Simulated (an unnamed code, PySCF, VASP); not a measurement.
# SnS at 13 levels of theory: results, times and hardware

The system is a crystal of composition SnS. A run at the G₀W₀@PBE level (2 atoms, 6×6×6 k mesh) finished in 46 s in the unnamed code, on one NVIDIA H100 GPU and 2 threads of an AMD EPYC 7R13 (Zen 3).

Cell: 2 atoms, space group Fm-3m, edges of 4.106 Å, angles of 60°, 24.48 Å³ per atom. Single points, computed with the unnamed code. Settings: a 6×6×6 k mesh; no spin polarisation.

| Method | Basis | Gap (eV) | Pressure (GPa) | Wall time | Hardware | Notes |
| --- | --- | --- | --- | --- | --- | --- |
| PBE | PAW, 420 eV | 0.61 | 0.7 | 0.62 s | 4 threads, Arm Neoverse N1 | also forces and stress |
| r²SCAN | PAW, 500 eV | 0.51 | −0.4 | 1.4 s | 2 threads, Arm Neoverse V1 | also forces and stress |
| HF | PAW, 420 eV | 3.59 | 8.6 | 64 s | 2 threads, Arm Neoverse V2 | also forces, stress and bands on a path |
| HSE06 | PAW, 420 eV | 0.42 | −0.4 | 19 s | 1 × NVIDIA H100 + 2 threads, AMD EPYC 7R13 (Zen 3) | also forces, stress and bands on a path |
| PBE0 | PAW, 420 eV | 0.64 | −0.3 | 58 s | 2 threads, Arm Neoverse V2 | also forces, stress, bands on a path and fields on a grid |
| G₀W₀@HSE06 | PAW, 420 eV | 0.46 | – | 70 s | 1 × NVIDIA H100 + 2 threads, AMD EPYC 7R13 (Zen 3) | 268 empty bands; screening to 180 eV; contour deformation |
| G₀W₀@PBE | PAW, 420 eV | 0.57 | – | 46 s | 1 × NVIDIA H100 + 2 threads, AMD EPYC 7R13 (Zen 3) | 268 empty bands; screening to 180 eV; contour deformation |
| G₀W₀@PBE0 | PAW, 420 eV | 0.43 | – | 73 s | 1 × NVIDIA H100 + 2 threads, AMD EPYC 7R13 (Zen 3) | 268 empty bands; screening to 180 eV; contour deformation |

No ratio to PBE is drawn for the higher levels, since the runs differ in hardware and settings. The gap is 0.19 eV narrower with HSE06 than with PBE. The 0.46 eV of G₀W₀@HSE06 is a quasiparticle gap; its starting point has 0.42 eV.

Another cell: 2 atoms, space group Fm-3m, edges of 4.101 Å, angles of 60°, 24.39 Å³ per atom. Single points, run with VASP 6.6.1. Settings: no spin polarisation.

| Method | Basis | k mesh | Gap (eV) | Pressure (GPa) | Hardware | Notes |
| --- | --- | --- | --- | --- | --- | --- |
| PBE-D3(BJ) | PAW (S, Sn_d), 520 eV | 6×6×6 | 0.63 | −1.4 | 1 MPI rank, Intel Xeon Platinum 8488C (Sapphire Rapids) |  |
| r²SCAN | PAW (S, Sn_d), 520 eV | 13×13×13 | – | 0.4 | 1 MPI rank, Intel Xeon Platinum 8488C (Sapphire Rapids) |  |
| PBE0 | PAW (S, Sn_d), 520 eV | 6×6×6 | – | −0.2 | 4 MPI ranks, Intel Xeon 6975P-C (Granite Rapids) | PRECFOCK = Fast; also bands on a path |
| G₀W₀@PBE | PAW (S_GW, Sn_d_GW), 450 eV | 6×6×6 | 0.73 | – | 1 MPI rank, Intel Xeon Platinum 8488C (Sapphire Rapids) | 120 bands; screening to 100 eV; PRECFOCK = Fast |
| QSGW₀@PBEsol | PAW (S_GW, Sn_d_GW), 450 eV | 4×4×4 | 0.83 | – | 1 MPI rank, AMD EPYC 7R43 (Zen 3) | 74 bands; screening to 100 eV; 4 iterations; PRECFOCK = Fast |
| evGW₀@PBE | PAW (S_GW, Sn_d_GW), 450 eV | 4×4×4 | 0.82 | – | 1 MPI rank, AMD EPYC 9R45 (Zen 5) | 120 bands; screening to 100 eV; 4 iterations; PRECFOCK = Fast |

The 0.73 eV of G₀W₀@PBE is a quasiparticle gap; its starting point has 0.62 eV.

The cell is the same as just above. Single points, computed with PySCF 2.14.0. Settings: Gaussian basis DZVP-MOLOPT-SR/GTH-PBE (potentials made for PBE); a 2×2×2 k mesh; no spin polarisation; integrals read from an earlier run. Each run used 4 threads of an Arm Neoverse V1.

| Method | Gap (eV) | Correlation energy (eV/atom) |
| --- | --- | --- |
| RPA@PBE | – | −5.037 |
| G₀W₀@PBE | 0.69 | – |

The 0.69 eV of G₀W₀@PBE is a quasiparticle gap; its starting point has 0.67 eV.

The starting cell is the same as just above. Relaxations of cell and atoms, run with the unnamed code. Settings: plane waves to 420 eV with PAW; no spin polarisation.

| Method | k mesh | Relaxed volume (Å³/atom) | Gap (eV) | Wall time | Hardware |
| --- | --- | --- | --- | --- | --- |
| PBE | 8×8×8 | 24.97 | 0.52 | 3.3 s | 2 threads, Arm Neoverse V1 |
| B3LYP | 4×4×4 | 26.35 | 0.66 | 1.9 min | 1 × NVIDIA H100 + 2 threads, AMD EPYC 7R13 (Zen 3) |

No cost ratio is given, since the runs differ in hardware and settings.

The G₀W₀@PBE (PySCF) run was launched with `OMP_NUM_THREADS=4 python -u run.py > log`.

Times are wall-clock times, each measured once on a host shared with other jobs, which makes it rough. Other jobs may have used the GPU too. The times of the unnamed code are those of a development build of December 2026. Gaps are read on the k mesh, which can miss the band edges. The 2×2×2 mesh is coarse, and a denser one would cost more. The results hold for the settings shown, and need not be converged.
